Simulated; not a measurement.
# The cost of calculations on C3H7NOS

C3H7NOS (SMILES CN1CSC1O) has 13 atoms, and is taken here as neutral and with spin multiplicity 1. A run at the CCSD(T)/def2-TZVPP level (295 basis functions) needed 4.8 s, on one NVIDIA H100 GPU and 2 threads of an AMD EPYC 7R13 (Zen 3). Every run below took under ten seconds.

Neighbour distances include: C–S 1.82 to 1.85 Å, C–O 1.37 Å, C–N 1.44 to 1.45 Å, O–H 0.97 Å. Single points, computed with an electronic-structure code. Hardware for each run: one NVIDIA H100 GPU and 2 threads of an AMD EPYC 7R13 (Zen 3).

| Method | Basis | Energy (hartree) | Correlation energy (hartree) | HOMO–LUMO gap (eV) | Dipole (D) | Wall time | Notes |
| --- | --- | --- | --- | --- | --- | --- | --- |
| PBE-D4 | def2-TZVPP (295 functions) | −646.32059 | – | 4.34 | 2.24 | 2.3 s | also forces |
| r²SCAN-D4 | def2-TZVPP (295 functions) | −646.61500 | – | 4.79 | 2.33 | 2.8 s | also forces |
| B3LYP-D4 | def2-TZVPP (295 functions) | −646.81481 | – | 6.13 | 2.29 | 2.3 s | also forces |
| PBE0-D4 | def2-TZVPP (295 functions) | −646.36745 | – | 6.62 | – | 2.5 s |  |
| ωB97X-V | def2-TZVPP (295 functions) | −646.64555 | – | 11.24 | – | 3.3 s |  |
| B2PLYP | def2-TZVPP (295 functions) | −646.44886 | – | – | – | 2.5 s | 10 frozen orbitals |
| MP2 | def2-QZVPP (565 functions) | −645.82512 | −1.21128 | – | – | 3.8 s | 10 frozen orbitals |
| CCSD(T) | def2-TZVPP (295 functions) | −645.81443 | −1.22327 | – | – | 4.8 s | 10 frozen orbitals |

No ratio to PBE-D4/def2-TZVPP is drawn for the higher levels, because of different settings or a GPU on a shared host.

The CCSD(T)/def2-TZVPP run was launched with `dft run in.yaml --threads 2 --pin off --events-out ev --progress --plain --max-ram 22528MiB --backend cuda --devices 0, --max-vram 18GiB`.

Times are wall-clock times, each measured once on a shared host, where other jobs can slow it. Other jobs may have used the GPU too. The program was a development build of December 2026, and later builds may differ in speed. Unless noted, its times include a search for a lower state from other starts. Results belong to these settings; their convergence is not shown here.
